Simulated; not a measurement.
# How long does CCSD(T) take for C2H5AlN?

C2H5AlN has 9 atoms, and is taken here as neutral and with spin multiplicity 2. A run at the CCSD(T)/def2-SVP level (85 basis functions) took 17 s, on 1 thread of an Arm Neoverse V1.

Neighbour distances include: Al–N 2.00 Å, C–N 1.17 Å, C–C 1.38 Å, Al–H 1.60 to 1.61 Å. Single points, computed with an electronic-structure code. Settings: def2-SVP (85 functions); unrestricted. Each run used 1 thread of an Arm Neoverse V1.

| Method | Energy (hartree) | Correlation energy (hartree) | Wall time | Notes |
| --- | --- | --- | --- | --- |
| PBE | −375.83442 | – | 4.2 s |  |
| HF | −374.78539 | – | 1.4 s |  |
| B3LYP | −376.17452 | – | 4.5 s |  |
| ωB97M-V | −376.05539 | – | 20 s |  |
| MP2 | −375.24010 | −0.45470 | 1.4 s | 8 frozen orbitals |
| CCSD(T) | −375.31463 | −0.52924 | 17 s | 8 frozen orbitals |

No ratio to PBE is drawn for the higher levels, because of different settings or searches for a lower state. ⟨S²⟩ of the unrestricted determinant reaches 0.94, against 0.75 for a pure spin state. MP2 gives 86 % of the correlation energy of CCSD(T).

The CCSD(T) run was launched with `dft run run.yaml --threads 1 --pin off --max-ram 3480MiB --events-out events.jsonl --progress --plain --runs-dir runs`.

Times are wall-clock times, each measured once on a shared host, where other jobs can slow it. The program was a development build of December 2026, and later builds may differ in speed. Unless noted, its times include a search for a lower state from other starts. Results belong to these settings; their convergence is not shown here.
